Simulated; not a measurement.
# How long does CCSD(T) take for Be2Se2?

Be2Se2 has 4 atoms, and is taken here as neutral and with spin multiplicity 3, which need not be its ground state. A run at the CCSD(T)/def2-TZVPP level (134 basis functions) took 16 s, on 4 threads of an Arm Neoverse V2, building on an earlier run. Every run below took under a minute.

Neighbour distances: Be–Se 2.09 Å, Be–Be 2.25 Å. Single points, computed with an electronic-structure code. Settings: unrestricted; no search from other starts; started from an earlier run. Each one ran with 4 threads of an Arm Neoverse V2.

| Method | Basis | Energy (hartree) | Correlation energy (hartree) | Wall time | Notes |
| --- | --- | --- | --- | --- | --- |
| LDA | def2-TZVP (134 functions) | −4825.40878 | – | 0.90 s |  |
| PBE-D4 | def2-TZVP (134 functions) | −4831.87899 | – | 1.9 s |  |
| r²SCAN-D4 | def2-TZVP (134 functions) | −4832.61714 | – | 4.9 s |  |
| HF | def2-TZVP (134 functions) | −4829.01174 | – | 2.8 s |  |
| PBE0-D4 | def2-TZVP (134 functions) | −4832.03545 | – | 3.2 s |  |
| r²SCAN0-D4 | def2-TZVP (134 functions) | −4832.59728 | – | 6.0 s |  |
| r²SCANh-D4 | def2-TZVP (134 functions) | −4832.60878 | – | 4.9 s |  |
| B2PLYP | def2-TZVP (134 functions) | −4831.86362 | – | 5.5 s | 18 frozen orbitals |
| MP2 | def2-TZVP (134 functions) | −4829.64965 | −0.63791 | 3.2 s | 18 frozen orbitals |
| RPA@PBE | def2-TZVP (134 functions) | −4829.99641 | −1.03383 | 2.5 s | 18 frozen orbitals |
| CCSD(T) | def2-TZVPP (134 functions) | −4829.70388 | −0.69214 | 16 s | 18 frozen orbitals |

No ratio to PBE-D4/def2-TZVP is drawn for the higher levels, because of different settings or a start from an earlier run.

The CCSD(T)/def2-TZVPP run was launched with `dft run in.yaml --threads 4 --pin off --events-out ev --progress --plain --max-ram 3916MiB`.

Times are wall-clock times, each measured once on a host shared with other jobs, which makes it rough. The times of the program are those of a development build of December 2026. Results belong to these settings; their convergence is not shown here.
